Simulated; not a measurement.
# The cost of calculations on CH3GaSb

CH3GaSb has 6 atoms, and is taken here with a charge of +1 and with spin multiplicity 1. A run at the CCSD(T)/def2-TZVP level (147 basis functions) finished in 32 s, on 1 thread of an Intel Xeon 6975P-C (Granite Rapids). Every run below took under a minute.

Neighbour distances: C–Sb 2.05 Å, Ga–C 2.24 Å, Sb–H 1.72 Å, C–H 1.10 Å. Single points, computed with an electronic-structure code. Settings: core potential. Hardware for each run: 1 thread of an Intel Xeon 6975P-C (Granite Rapids).

| Method | Basis | Energy (hartree) | Correlation energy (hartree) | HOMO–LUMO gap (eV) | Wall time | Notes |
| --- | --- | --- | --- | --- | --- | --- |
| PBE0 | def2-TZVPD (174 functions) | −2204.44731 | – | 3.40 | 6.6 s | also forces |
| CCSD(T) | def2-TZVP (147 functions) | −2202.59840 | −0.73207 | – | 32 s | 14 frozen orbitals |

No ratio is drawn from the two times, since the runs differ in settings.

Another geometry was used too. Neighbour distances: C–Sb 2.06 Å, Ga–C 2.43 Å, Sb–H 1.71 Å, C–H 1.09 Å. Single point, computed with an electronic-structure code. Settings: def2-SVP (87 functions); no search from other starts; core potential. r²SCAN-D4 took 1.6 s on 1 thread of an Intel Xeon 6975P-C (Granite Rapids). Result: energy −2204.49619 hartree, HOMO–LUMO gap 2.26 eV.

The CCSD(T)/def2-TZVP run was launched with `dft run input.yaml --threads 1 --pin off --max-ram 2610MiB --events-out events.jsonl --progress --plain --runs-dir runs`.

Times are wall-clock times, each measured once on a host shared with other jobs, which makes it rough. The times of the program are those of a development build of December 2026. Unless noted, its times include a search for a lower state from other starts. The results hold for the settings shown, and need not be converged.
